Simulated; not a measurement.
C2H4ClMg at 2 levels of theory: results, times and hardware

C2H4ClMg (SMILES [CH2][CH][MgH][Cl]) has 8 atoms, and is taken here as neutral and with spin multiplicity 2. A run at the r²SCAN-D4/def2-SVP level (84 basis functions) needed 3.6 s, on 2 threads of an Arm Neoverse V1.

Neighbour distances include: Mg–Cl 2.19 Å, Mg–C 2.22 Å, C–C 1.30 Å, Mg–H 1.59 Å. Single points, run with an electronic-structure code. Settings: unrestricted. Each run used 2 threads of an Arm Neoverse V1.

Method     Basis                    Energy (hartree)  Wall time  Notes
r²SCAN-D4  def2-SVP (84 functions)  −738.46170        3.6 s      no search from other starts
HF         STO-3G (32 functions)    −728.79607        0.18 s

No cost ratio is given, since the runs differ in settings. ⟨S²⟩ of the unrestricted determinant reaches 1.09, against 0.75 for a pure spin state.

The r²SCAN-D4/def2-SVP run was launched with:
    dft run input.yaml --threads 2 --pin off --max-ram 4350MiB --events-out events.jsonl --progress --plain --runs-dir runs

Times are wall-clock times, each measured once on a host shared with other jobs, which makes it rough. The times of the program are those of a development build of December 2026. Unless noted, its times include a search for a lower state from other starts. The results hold for the settings shown, and need not be converged.
